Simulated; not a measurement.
# What BLYP and CCSD(T) cost for C2H5GeN

C2H5GeN (SMILES [GeH3][N]1C=C1) has 9 atoms, and is taken here as neutral and with spin multiplicity 1. A run at the CCSD(T)/def2-TZVPP level (211 basis functions) finished in 1.9 min, on 2 threads of an Arm Neoverse V2. Every run below took under five minutes.

Neighbour distances include: Ge–N 1.88 Å, C–N 1.50 Å, C–C 1.27 Å, Ge–H 1.54 to 1.55 Å. Single points, computed with an electronic-structure code. Hardware for each run: 2 threads of an Arm Neoverse V2.

| Method | Basis | Energy (hartree) | Correlation energy (hartree) | HOMO–LUMO gap (eV) | Dipole (D) | Wall time | Notes |
| --- | --- | --- | --- | --- | --- | --- | --- |
| BLYP-D4 | def2-TZVPP (211 functions) | −2210.89542 | – | 2.86 | – | 2.3 s |  |
| revPBE-D4 | def2-TZVPP (211 functions) | −2210.70242 | – | 2.91 | – | 2.2 s |  |
| B97M-V | def2-TZVPP (211 functions) | −2210.48423 | – | 3.40 | – | 9.5 s |  |
| r²SCAN-D4 | def2-TZVPP (211 functions) | −2210.78802 | – | 3.26 | 1.68 | 5.5 s | also forces |
| CAM-B3LYP-D4 | def2-TZVPP (211 functions) | −2210.92947 | – | 7.58 | – | 3.7 s |  |
| HSE06-D4 | def2-TZVPP (211 functions) | −2210.44934 | – | 4.31 | – | 3.5 s |  |
| PBE0-D4 | def2-TZVPP (211 functions) | −2210.45673 | – | 5.10 | – | 3.1 s |  |
| PBE-QIDH | def2-TZVPP (211 functions) | −2210.10025 | – | – | – | 7.0 s | 12 frozen orbitals |
| MP2 | def2-QZVPP (410 functions) | −2209.48685 | −1.08224 | – | – | 24 s | 12 frozen orbitals |
| RPA@PBE | def2-TZVPP (211 functions) | −2209.55135 | −1.25446 | – | – | 6.5 s | 12 frozen orbitals |
| CCSD(T) | def2-TZVPP (211 functions) | −2209.19930 | −0.84314 | – | – | 1.9 min | 12 frozen orbitals |

On like hardware and at like settings, PBE-QIDH/def2-TZVPP took about 3.1 times as long as BLYP-D4/def2-TZVPP, RPA@PBE/def2-TZVPP about 2.9 times and CCSD(T)/def2-TZVPP about 51 times. No ratio to BLYP-D4/def2-TZVPP is drawn for r²SCAN-D4/def2-TZVPP or MP2/def2-QZVPP, since the runs differ in settings.

The CCSD(T)/def2-TZVPP run was launched with `dft run in.yaml --threads 2 --pin off --events-out ev --progress --plain --max-ram 4352MiB`.

Each time is the wall time of a single run on a shared host, where other jobs can slow it. The program was a development build of December 2026, and later builds may differ in speed. Unless noted, its times include a search for a lower state from other starts. Results belong to these settings; their convergence is not shown here.
